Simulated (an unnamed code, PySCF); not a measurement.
# C5H4OS: results and run times by method

C5H4OS (SMILES O=Cc1cccs1) has 11 atoms, and is taken here as neutral and with spin multiplicity 1. A run at the CCSD(T)/def2-TZVPP level (284 basis functions) finished in 1.9 min in the unnamed code, on 4 threads of an AMD EPYC 9R45 (Zen 5).

Neighbour distances: C–S 1.70 to 1.72 Å, C–O 1.21 Å, C–C 1.37 to 1.45 Å, C–H 1.08 to 1.11 Å. Single points, run with the unnamed code. Each one ran with 4 threads of an AMD EPYC 9R45 (Zen 5).

| Method | Basis | Energy (hartree) | Correlation energy (hartree) | HOMO–LUMO gap (eV) | Dipole (D) | Wall time | Notes |
| --- | --- | --- | --- | --- | --- | --- | --- |
| LDA | def2-TZVPP (284 functions) | −662.79262 | – | 3.00 | – | 0.75 s |  |
| revPBE-D4 | def2-TZVPP (284 functions) | −666.35137 | – | 3.11 | – | 1.1 s |  |
| B97M-V | def2-TZVPP (284 functions) | −666.34539 | – | 3.77 | – | 3.7 s |  |
| r²SCAN-D4 | def2-TZVPP (284 functions) | −666.28582 | – | 3.52 | 3.93 | 2.3 s | also forces |
| CAM-B3LYP-D4 | def2-TZVPP (284 functions) | −666.33882 | – | 7.70 | – | 1.9 s |  |
| HSE06-D4 | def2-TZVPP (284 functions) | −665.99460 | – | 4.67 | – | 1.8 s |  |
| PBE0-D4 | def2-TZVPP (284 functions) | −666.01629 | – | 5.44 | – | 1.6 s |  |
| B2PLYP | def2-TZVPP (284 functions) | −666.11338 | – | – | – | 3.6 s | 11 frozen orbitals |
| MP2 | def2-QZVPP (532 functions) | −665.44580 | −1.26963 | – | – | 14 s | 11 frozen orbitals |
| RPA@PBE | def2-TZVPP (284 functions) | −665.93631 | −1.85711 | – | – | 2.8 s | 11 frozen orbitals |
| CCSD(T) | def2-TZVPP (284 functions) | −665.42464 | −1.27098 | – | – | 1.9 min | 11 frozen orbitals |

On like hardware and at like settings, B2PLYP/def2-TZVPP took about 3.4 times as long as revPBE-D4/def2-TZVPP, RPA@PBE/def2-TZVPP about 2.7 times and CCSD(T)/def2-TZVPP about 110 times. No ratio to revPBE-D4/def2-TZVPP is drawn for r²SCAN-D4/def2-TZVPP or MP2/def2-QZVPP, since the runs differ in settings.

Another geometry was used too. Neighbour distances: C–S 1.70 to 1.72 Å, C–O 1.21 Å, C–C 1.37 to 1.46 Å, C–H 1.08 to 1.11 Å. NMR calculations, run with PySCF 2.14.0 (with in-house routines). Settings: pcSseg-2 (315 functions); density fitting. Hardware for each run: 1 thread of an Arm Neoverse V1.

| Method | Mean C shielding (ppm) | Mean H shielding (ppm) | HOMO–LUMO gap (eV) |
| --- | --- | --- | --- |
| KT3 | 42.9 | 23.33 | 3.33 |
| ωB97X-D | 30.8 | 23.18 | 8.85 |

With matching settings and hardware, ωB97X-D took about as long as KT3.

The CCSD(T)/def2-TZVPP run was launched with `dft run in.yaml --threads 4 --pin off --events-out ev --progress --plain --max-ram 10444MiB`.

Each time is the wall time of a single run on a host shared with other jobs, which makes it rough. The times of the unnamed code are those of a development build of December 2026. Unless noted, its times include a search for a lower state from other starts. Results belong to these settings; their convergence is not shown here.
